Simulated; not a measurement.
Timings for CHGeP: PBE, CCSDT(Q) and more

CHGeP has 4 atoms, and is taken here as neutral and with spin multiplicity 3, which need not be its ground state. A run at the CCSDT(Q)/cc-pVDZ level (64 basis functions) needed 1.7 min, on 1 thread of an Arm Neoverse V2. Every run below took under five minutes.

Neighbour distances: Ge–P 2.08 Å, Ge–C 1.75 Å, C–H 1.08 Å. Single points, computed with an electronic-structure code. Each one ran with 1 thread of an Arm Neoverse V2.

Method            Basis                   Energy (hartree)  Correlation energy (hartree)  Wall time  Notes
BLYP              cc-pVDZ (64 functions)  −2456.92582       –                             11 s       unrestricted
PBE               cc-pVDZ (64 functions)  −2456.35910       –                             11 s       unrestricted
r²SCAN            cc-pVDZ (64 functions)  −2456.82168       –                             7.5 s      unrestricted
HF                cc-pVDZ (64 functions)  −2454.40634       –                             3.9 s      unrestricted
B3LYP             cc-pVDZ (64 functions)  −2456.93687       –                             4.6 s      unrestricted
PBE0              cc-pVDZ (64 functions)  −2456.43639       –                             4.7 s      unrestricted
ωB97M-V           cc-pVDZ (64 functions)  −2456.71404       –                             24 s       unrestricted
B2PLYP            cc-pVDZ (64 functions)  −2456.28001       –                             7.5 s      20 frozen orbitals; unrestricted
MP2               6-31G* (71 functions)   −2454.35933       −0.23175                      7.0 s      20 frozen orbitals; unrestricted; also forces
RPA@PBE           cc-pVDZ (64 functions)  −2454.85253       −0.51902                      16 s       20 frozen orbitals; unrestricted
SC-NEVPT2(10,10)  cc-pVDZ (64 functions)  −2454.67999       –                             60 s       frozen core; restricted open-shell
CCSD(T)           cc-pVDZ (64 functions)  −2454.72230       −0.31596                      22 s       20 frozen orbitals; unrestricted
CCSDT(Q)          cc-pVDZ (64 functions)  −2454.72814       −0.32179                      1.7 min    20 frozen orbitals; unrestricted

No ratio to PBE/cc-pVDZ is drawn for the higher levels, because of different settings or searches for a lower state. ⟨S²⟩ of the unrestricted determinant reaches 2.85, against 2.00 for a pure spin state. CCSDT(Q)/cc-pVDZ lies 5.84 millihartree below CCSD(T)/cc-pVDZ. The T1 diagnostic reaches 0.072, so coupled cluster is less dependable here than usual.

The CCSDT(Q)/cc-pVDZ run was launched with:
    dft run in.yaml --threads 1 --pin off --events-out ev --progress --plain --max-ram 2393MiB

Each time is the wall time of a single run on a shared host, where other jobs can slow it. The times of the program are those of a development build of December 2026. Unless noted, its times include a search for a lower state from other starts. Results belong to these settings; their convergence is not shown here.
